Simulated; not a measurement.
# How long does CCSD(T) take for CH4BFOSi?

CH4BFOSi (SMILES FC1([SiH3])BO1) has 9 atoms, and is taken here as neutral and with spin multiplicity 1. A run at the CCSD(T)/def2-TZVPP level (222 basis functions) needed 2.4 min, on 2 threads of an Arm Neoverse V2.

Neighbour distances include: Si–C 1.89 Å, C–F 1.37 Å, C–O 1.48 Å, B–O 1.33 Å. Single points, computed with an electronic-structure code. Each one ran with 2 threads of an Arm Neoverse V2.

| Method | Basis | Energy (hartree) | Correlation energy (hartree) | HOMO–LUMO gap (eV) | Dipole (D) | Wall time | Notes |
| --- | --- | --- | --- | --- | --- | --- | --- |
| LDA | def2-TZVPP (222 functions) | −527.01977 | – | 4.44 | – | 1.6 s |  |
| revPBE-D4 | def2-TZVPP (222 functions) | −529.88603 | – | 4.61 | – | 2.7 s |  |
| B97M-V | def2-TZVPP (222 functions) | −529.88014 | – | 5.22 | – | 14 s |  |
| r²SCAN-D4 | def2-TZVPP (222 functions) | −529.85893 | – | 5.16 | 1.60 | 6.5 s | also forces |
| HSE06-D4 | def2-TZVPP (222 functions) | −529.60640 | – | 6.21 | – | 4.0 s |  |
| PBE0-D4 | def2-TZVPP (222 functions) | −529.62469 | – | 7.00 | – | 3.7 s |  |
| ωB97X-V | def2-TZVPP (222 functions) | −529.88244 | – | 11.64 | – | 11 s |  |
| PBE-QIDH | def2-TZVPP (222 functions) | −529.49829 | – | – | – | 7.0 s | 9 frozen orbitals |
| MP2 | def2-QZVPP (418 functions) | −529.14354 | −0.92882 | – | – | 28 s | 9 frozen orbitals |
| RPA@PBE | def2-TZVPP (222 functions) | −529.52399 | −1.39520 | – | – | 6.5 s | 9 frozen orbitals |
| CCSD(T) | def2-TZVPP (222 functions) | −529.12072 | −0.92584 | – | – | 2.4 min | 9 frozen orbitals |

With matching settings and hardware, PBE-QIDH/def2-TZVPP took about 4.4 times as long as LDA/def2-TZVPP, RPA@PBE/def2-TZVPP about 4.1 times and CCSD(T)/def2-TZVPP about 90 times. No ratio to LDA/def2-TZVPP is drawn for r²SCAN-D4/def2-TZVPP or MP2/def2-QZVPP, since the runs differ in settings.

The CCSD(T)/def2-TZVPP run was launched with `dft run in.yaml --threads 2 --pin off --events-out ev --progress --plain --max-ram 4352MiB`.

Times are wall-clock times, each measured once on a shared host, where other jobs can slow it. The times of the program are those of a development build of December 2026. Unless noted, its times include a search for a lower state from other starts. Results belong to these settings; their convergence is not shown here.
